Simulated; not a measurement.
# How long does HSE06 take for NiSi23O48?

The system is a supercell of composition NiSi23O48. A run at the HSE06 level (72 atoms, 1×1×1 shifted k mesh) took 26 s, on one NVIDIA GB200 GPU and 8 threads of an Arm Neoverse V2.

Cell: 72 atoms, edges of 9.902, 9.902 and 10.886 Å, angles of 90°, 90° and 120°, 12.84 Å³ per atom. Single point with forces, populations and analysis of states, run with an electronic-structure code. Settings: plane waves to 420 eV with PAW; a 1×1×1 shifted k mesh; spin-polarised; symmetry off. HSE06 took 26 s on one NVIDIA GB200 GPU and 8 threads of an Arm Neoverse V2. Result: gap 1.87 eV, largest force 0.320 eV/Å, net moment 2.00 μB.

Starting cell: 72 atoms, edges of 9.902, 9.902 and 10.886 Å, angles of 90°, 90° and 120°, 12.84 Å³ per atom. Its atoms' positions may differ from those above. Relaxation of the atoms, computed with an electronic-structure code. Further output: populations. Settings: plane waves to 420 eV with PAW; a 1×1×1 shifted k mesh; spin-polarised; symmetry off. PBEsol took 9.8 s on one NVIDIA GB200 GPU and 8 threads of an Arm Neoverse V2. Result: gap 0.51 eV, net moment 2.00 μB.

The HSE06 run was launched with `dft run in.yaml --threads 8 --pin off --max-ram 118750MiB --runs-dir r --events-out ev --progress --plain --backend cuda --devices 0, --max-vram 170GiB`.

Each time is the wall time of a single run on a host shared with other jobs, which makes it rough. Other jobs may have used the GPU too. The program was a development build of December 2026, and later builds may differ in speed. With spin, its times can include a search for a lower state. Gaps lie between the cell's highest filled and lowest empty level on the k mesh. The 1×1×1 mesh is coarse, and a denser one would cost more. Results belong to these settings; their convergence is not shown here.
